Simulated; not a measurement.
# Timings for CH6CuNSe: LDA, CCSD(T) and more

CH6CuNSe has 10 atoms, and is taken here as neutral and with spin multiplicity 1. A run at the CCSD(T)/def2-TZVP level (191 basis functions) needed 2.0 min, on 4 threads of an Arm Neoverse V1, building on an earlier run. Every run below took under five minutes.

Neighbour distances include: Cu–Se 2.24 Å, C–Se 1.99 Å, Cu–N 1.96 Å, N–H 1.03 Å. Single points, computed with an electronic-structure code. Settings: no search from other starts. Hardware for each run: 4 threads of an Arm Neoverse V1.

| Method | Basis | Energy (hartree) | Correlation energy (hartree) | HOMO–LUMO gap (eV) | Wall time | Notes |
| --- | --- | --- | --- | --- | --- | --- |
| LDA | def2-TZVP (191 functions) | −4131.62693 | – | 2.32 | 1.4 s | started from an earlier run |
| BLYP-D4 | def2-TZVP (191 functions) | −4138.75721 | – | 2.09 | 2.8 s | started from an earlier run |
| B97M-V | def2-TZVP (191 functions) | −4137.86231 | – | 2.59 | 12 s | started from an earlier run |
| r²SCAN-D4 | def2-TZVP (191 functions) | −4138.57485 | – | 2.98 | 5.5 s | started from an earlier run |
| HF | STO-3G (52 functions) | −4088.41240 | – | 6.98 | 1.7 s |  |
| HSE06-D4 | def2-TZVP (191 functions) | −4138.00743 | – | 3.29 | 4.2 s | started from an earlier run |
| PBE0-D4 | def2-TZVP (191 functions) | −4138.01337 | – | 4.05 | 4.3 s | started from an earlier run |
| ωB97X-V | def2-TZVP (191 functions) | −4138.23818 | – | 8.01 | 10 s | started from an earlier run |
| RPA@PBE | def2-TZVP (191 functions) | −4136.19941 | −1.60823 | – | 5.5 s | 20 frozen orbitals; started from an earlier run |
| CCSD(T) | def2-TZVP (191 functions) | −4135.80432 | −1.12993 | – | 2.0 min | 20 frozen orbitals; started from an earlier run |

No ratio to LDA/def2-TZVP is drawn for the higher levels, because of a start from an earlier run.

The CCSD(T)/def2-TZVP run was launched with `dft run in.yaml --threads 4 --pin off --events-out ev --progress --plain --max-ram 3916MiB`.

Each time is the wall time of a single run on a host shared with other jobs, which makes it rough. The program was a development build of December 2026, and later builds may differ in speed. The results hold for the settings shown, and need not be converged.
